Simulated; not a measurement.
# Timings for CH2Al2F: HF and r²SCAN

CH2Al2F (SMILES [CH2-][Al+][Al+][F]) has 6 atoms, and is taken here with a charge of +1 and with spin multiplicity 3, which need not be its ground state. A run at the r²SCAN-D4/def2-SVP level (74 basis functions) needed 5.1 s, on 1 thread of an AMD EPYC 7R43 (Zen 3). Every run below took under ten seconds.

Neighbour distances: Al–Al 2.78 Å, Al–F 1.64 Å, Al–C 1.94 Å, C–H 1.10 Å. Single points, computed with an electronic-structure code. Settings: unrestricted. Each one ran with 1 thread of an AMD EPYC 7R43 (Zen 3).
- r²SCAN-D4 (def2-SVP, 74 functions; no search from other starts): 5.1 s; energy −623.31495 hartree
- HF (STO-3G, 30 functions): 0.45 s; energy −614.44291 hartree

No cost ratio is given, since the runs differ in settings.

The r²SCAN-D4/def2-SVP run was launched with `dft run input.yaml --threads 1 --pin off --max-ram 2610MiB --events-out events.jsonl --progress --plain --runs-dir runs`.

Times are wall-clock times, each measured once on a shared host, where other jobs can slow it. The times of the program are those of a development build of December 2026. Unless noted, its times include a search for a lower state from other starts. The results hold for the settings shown, and need not be converged.
